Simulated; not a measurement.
# What MP2 and CCSD(T) cost for ZnGeNH2Cl

ZnGeNH2Cl has 6 atoms, and is taken here as neutral and with spin multiplicity 1. A run at the CCSD(T)/def2-SVP level (105 basis functions) took 7.8 s, on 2 threads of an Intel Xeon 6975P-C (Granite Rapids). Every run below took under ten seconds.

Neighbour distances: Ge–Cl 2.25 Å, Ge–N 1.83 Å, N–H 1.02 Å. No bond of normal length joins GeNH2Cl and Zn, which come within 3.07 Å. Single points, run with an electronic-structure code. Each one ran with 2 threads of an Intel Xeon 6975P-C (Granite Rapids).
- MP2 (def2-TZVPP, 213 functions; 20 frozen orbitals): 4.8 s; energy −4369.84840 hartree, correlation energy −1.46465 hartree
- CCSD(T) (def2-SVP, 105 functions; 20 frozen orbitals): 7.8 s; energy −4368.54624 hartree, correlation energy −0.90205 hartree

No ratio is drawn from the two times, since the runs differ in settings.

The CCSD(T)/def2-SVP run was launched with `dft run input.yaml --threads 2 --pin off --max-ram 4350MiB --events-out events.jsonl --progress --plain --runs-dir runs`.

Each time is the wall time of a single run on a shared host, where other jobs can slow it. The program was a development build of December 2026, and later builds may differ in speed. Unless noted, its times include a search for a lower state from other starts. Results belong to these settings; their convergence is not shown here.
